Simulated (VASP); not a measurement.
# Ge3Si4: results and run times by method

The system is a crystal of composition Ge3Si4. A run at the r²SCAN level (14 atoms, 6×6×6 k mesh) took 44 min in VASP, with 1 MPI rank on an Intel Xeon.

Cell: 14 atoms, space group R3, edges of 6.834 Å, angles of 99.6°, 21.72 Å³ per atom. Single points with forces and stress, run with VASP 6.6.1. Settings: no spin polarisation.

| Method | Basis | k mesh | Gap (eV) | Pressure (GPa) | Largest force (eV/Å) | Wall time | Hardware |
| --- | --- | --- | --- | --- | --- | --- | --- |
| PBE | PAW (Ge_d, Si), 520 eV | 3×3×3 | 0.73 | −0.2 | 0.012 | 97 s | 1 MPI rank, Intel Xeon 6975P-C (Granite Rapids) |
| r²SCAN | PAW (Ge_d, Si), 550 eV | 6×6×6 | 0.87 | −2.2 | 0.066 | 44 min | 1 MPI rank, Intel Xeon |

No cost ratio is given, since the runs differ in hardware and settings. The time of r²SCAN includes a first step with PBE, which took 12 min.

Each step of the r²SCAN run was launched with `mpirun -np 1 vasp_std > vasp.out`.

Each time is the wall time of a single run on a shared host, where other jobs can slow it. Gaps are read on the k mesh, which can miss the band edges. Results belong to these settings; their convergence is not shown here.
